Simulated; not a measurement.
# Mg6Zn: results and run times by method

Mg6Zn has 7 atoms, and is taken here with a charge of −1 and with spin multiplicity 2. A run at the RPA@PBE/def2-TZVPD level (261 basis functions) finished in 47 s, on 4 threads of an Arm Neoverse N1, building on an earlier run. Every run below took under five minutes.

Neighbour distances: Mg–Zn 2.76 to 3.14 Å, Mg–Mg 3.04 to 3.40 Å. Single points, run with an electronic-structure code. Settings: unrestricted; no search from other starts. Each one ran with 4 threads of an Arm Neoverse N1.

| Method | Basis | Energy (hartree) | Correlation energy (hartree) | Wall time | Notes |
| --- | --- | --- | --- | --- | --- |
| BLYP | def2-TZVPD (261 functions) | −2980.03848 | – | 27 s | started from an earlier run |
| PBE | def2-TZVPD (261 functions) | −2978.95474 | – | 26 s | started from an earlier run; also forces |
| r²SCAN | def2-TZVPD (261 functions) | −2979.76031 | – | 2.5 min | started from an earlier run |
| HF | STO-3G (72 functions) | −2939.35600 | – | 8.0 s |  |
| LC-ωPBE | def2-TZVPD (261 functions) | −2979.17419 | – | 1.7 min | started from an earlier run |
| PBE0 | def2-TZVPD (261 functions) | −2979.06398 | – | 89 s | started from an earlier run |
| MP2 | def2-TZVPD (261 functions) | −2977.06038 | −1.61694 | 67 s | 15 frozen orbitals; started from an earlier run |
| RPA@PBE | def2-TZVPD (261 functions) | −2977.80042 | −2.44834 | 47 s | 15 frozen orbitals; started from an earlier run |

No ratio to PBE/def2-TZVPD is drawn for the higher levels, since the runs differ in settings. The highest filled level lies above zero in at least one run, where the extra charge is then held only by the finite basis. ⟨S²⟩ of the unrestricted determinant reaches 2.86, against 0.75 for a pure spin state.

The RPA@PBE/def2-TZVPD run was launched with `dft run in.yaml --threads 4 --pin off --events-out ev --progress --plain --max-ram 4787MiB`.

Each time is the wall time of a single run on a host shared with other jobs, which makes it rough. The program was a development build of December 2026, and later builds may differ in speed. Results belong to these settings; their convergence is not shown here.
